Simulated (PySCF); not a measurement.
# C8H9O at 2 levels of theory: results, times and hardware

C8H9O (SMILES Cc1ccc(C[O-])cc1) has 18 atoms, and is taken here with a charge of −1 and with spin multiplicity 1. An NMR calculation at the PBE0/pcSseg-1 level (198 basis functions) took 21 s in PySCF, on 1 thread of an Arm Neoverse V2.

Neighbour distances: C–O 1.32 Å, C–C 1.40 to 1.54 Å, C–H 1.10 to 1.14 Å. NMR calculation, computed with PySCF 2.14.0 (with in-house routines). Settings: pcSseg-1 (198 functions); density fitting. PBE0 took 21 s on 1 thread of an Arm Neoverse V2. Result: mean C shielding 67.8 ppm, mean H shielding 25.96 ppm, HOMO–LUMO gap 3.46 eV.

The geometry is the same as above. Single point with fields on a grid, run with PySCF 2.14.0 (with in-house routines). Settings: ma-def2-SVP (207 functions); density fitting. ωB97X-D3(BJ) took 19 s on 1 thread of an Arm Neoverse V2. Result: energy −385.39851 hartree, HOMO–LUMO gap 6.34 eV.

Times are wall-clock times, each measured once on a shared host, where other jobs can slow it. Results belong to these settings; their convergence is not shown here.
